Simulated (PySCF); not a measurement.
How long does PBE0 take for C2H9OPSi2?

C2H9OPSi2 (SMILES C=CO[SiH2]P[SiH3]) has 15 atoms, and is taken here as neutral and with spin multiplicity 1. An NMR calculation at the PBE0/pcSseg-1 level (168 basis functions) finished in 14 s in PySCF, on 1 thread of an Arm Neoverse V2. Every run below took under a minute.

Neighbour distances include: Si–P 2.23 to 2.24 Å, Si–O 1.63 Å, C–O 1.35 Å, C–C 1.32 Å. NMR calculations, run with PySCF 2.14.0 (with in-house routines). Settings: pcSseg-1 (168 functions); density fitting. Hardware for each run: 1 thread of an Arm Neoverse V2.

Method  Mean C shielding (ppm)  Mean H shielding (ppm)  HOMO–LUMO gap (eV)  Wall time
B97-D   62.3                    27.42                   5.03                22 s
PBE0    61.5                    27.24                   6.92                14 s

With matching settings and hardware, PBE0 took about 0.65 times as long as B97-D. A ratio under one can come from fewer iterations or a quieter host.

Each time is the wall time of a single run on a host shared with other jobs, which makes it rough. The results hold for the settings shown, and need not be converged.
